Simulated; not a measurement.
# Timings for KNa2: PBE, CCSD(T) and more

KNa2 has 3 atoms, and is taken here with a charge of +1 and with spin multiplicity 5, which need not be its ground state. A run at the CCSD(T)/def2-TZVPP level (97 basis functions) took 6.0 s, on 4 threads of an Arm Neoverse V1, building on an earlier run. Every run below took under a minute.

Neighbour distances: K–Na 3.99 Å. Single points, computed with an electronic-structure code. Settings: unrestricted; started from an earlier run. Hardware for each run: 4 threads of an Arm Neoverse V1.

| Method | Basis | Energy (hartree) | Correlation energy (hartree) | Wall time | Notes |
| --- | --- | --- | --- | --- | --- |
| PBE | def2-TZVP (97 functions) | −923.14992 | – | 2.8 s | no search from other starts |
| r²SCAN | def2-TZVP (97 functions) | −923.49390 | – | 8.0 s | no search from other starts |
| HF | def2-TZVP (97 functions) | −922.01791 | – | 0.80 s | no search from other starts |
| HSE06 | def2-TZVP (97 functions) | −923.20591 | – | 4.0 s | no search from other starts |
| PBE0 | def2-TZVP (97 functions) | −923.22394 | – | 11 s |  |
| r²SCANh | def2-TZVP (97 functions) | −923.48896 | – | 7.5 s | no search from other starts |
| B2PLYP | def2-TZVP (97 functions) | −923.30180 | – | 5.5 s | 7 frozen orbitals; no search from other starts |
| MP2 | def2-TZVP (97 functions) | −922.47871 | −0.46080 | 0.85 s | 7 frozen orbitals; no search from other starts |
| RPA@PBE | def2-TZVP (97 functions) | −922.76049 | −0.76097 | 3.0 s | 7 frozen orbitals; no search from other starts |
| CCSD(T) | def2-TZVPP (97 functions) | −922.51654 | −0.49863 | 6.0 s | 7 frozen orbitals; no search from other starts |

No ratio to PBE/def2-TZVP is drawn for the higher levels, because of different settings or a start from an earlier run.

The CCSD(T)/def2-TZVPP run was launched with `dft run in.yaml --threads 4 --pin off --events-out ev --progress --plain --max-ram 3916MiB`.

Each time is the wall time of a single run on a shared host, where other jobs can slow it. The program was a development build of December 2026, and later builds may differ in speed. Unless noted, its times include a search for a lower state from other starts. The results hold for the settings shown, and need not be converged.
